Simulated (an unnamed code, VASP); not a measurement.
# How long does HSE06 take for BaClF?

The system is a slab of composition BaClF. A run at the HSE06 level (3 atoms, 6×6×1 k mesh) took 1.9 min in the unnamed code, on 4 threads of an Intel Xeon 6975P-C (Granite Rapids).

Cell: 3 atoms, edges of 4.394, 4.394 and 30.477 Å, angles of 90°, 90° and 120°. Single points with forces, stress and bands on a path, run with the unnamed code. Settings: a 6×6×1 k mesh; no spin polarisation.

| Method | Basis | Gap (eV) | Largest force (eV/Å) | Wall time | Hardware | Notes |
| --- | --- | --- | --- | --- | --- | --- |
| LDA | PAW, 420 eV | 4.94 | 0.364 | 2.1 s | 4 threads, Intel Xeon 6975P-C (Granite Rapids) |  |
| PBE | PAW, 420 eV | 4.88 | 0.080 | 9.3 s | 2 threads, Arm Neoverse N1 |  |
| r²SCAN | PAW, 500 eV | 5.58 | 0.004 | 4.9 s | 4 threads, Intel Xeon 6975P-C (Granite Rapids) |  |
| HF | PAW, 420 eV | 10.25 | 0.379 | 3.0 min | 4 threads, Intel Xeon 6975P-C (Granite Rapids) | also fields on a grid |
| HSE06 | PAW, 420 eV | 6.02 | 0.081 | 1.9 min | 4 threads, Intel Xeon 6975P-C (Granite Rapids) |  |
| PBE0 | PAW, 420 eV | 6.69 | 0.081 | 1.7 min | 4 threads, Intel Xeon 6975P-C (Granite Rapids) |  |

At the same numerical settings on the same kind of machine, PBE0 took about 48 times as long as LDA. No ratio to LDA is drawn for r²SCAN or HSE06, because of different settings or possibly different loads on the hosts. From PBE to HSE06 the gap goes from 4.88 to 6.02 eV.

The starting cell is the same as above. Relaxation of the atoms and part of the cell, computed with the unnamed code. Settings: plane waves to 420 eV with PAW; a 6×6×1 k mesh; no spin polarisation. HSE06 took 5.4 min on 4 threads of an Intel Xeon 6975P-C (Granite Rapids). Result: gap 6.12 eV.

The cell is the same as at the start above. Single points with forces and stress, computed with VASP 6.6.1. Settings: a 6×6×1 k mesh; no spin polarisation.

| Method | Basis | Gap (eV) | Largest force (eV/Å) |
| --- | --- | --- | --- |
| PBE | PAW (Ba_sv, Cl, F), 520 eV | 4.83 | 0.155 |
| r²SCAN | PAW (Ba_sv, Cl, F), 580 eV | 5.56 | 0.098 |
| HSE06 | PAW (Ba_sv, Cl, F), 520 eV | 5.92 | 0.093 |

From PBE to HSE06 the gap goes from 4.83 to 5.92 eV.

Another structure of this composition, at the start: 3 atoms, edges of 4.406, 4.406 and 30.477 Å, angles of 90°, 90° and 120°. Relaxations of the atoms and part of the cell, run with the unnamed code. Settings: a 6×6×1 k mesh; no spin polarisation. Each run used 4 threads of an Intel Xeon 6975P-C (Granite Rapids).

| Method | Basis | Gap (eV) | Wall time | Notes |
| --- | --- | --- | --- | --- |
| PBEsol | PAW, 420 eV | 5.05 | 8.0 s |  |
| r²SCAN | PAW, 500 eV | 5.58 | 23 s | also fields on a grid |

No ratio is drawn from the two times, since the runs differ in settings.

The HSE06 (unnamed code, single point) run was launched with `dft run input.yaml --threads 4 --pin off --max-ram 5529MiB --backend cpu --events-out ev --progress --plain --runs-dir out`.

Times are wall-clock times, each measured once on a shared host, where other jobs can slow it. The times of the unnamed code are those of a development build of December 2026. Gaps lie between the cell's highest filled and lowest empty level on the k mesh. Results belong to these settings; their convergence is not shown here.
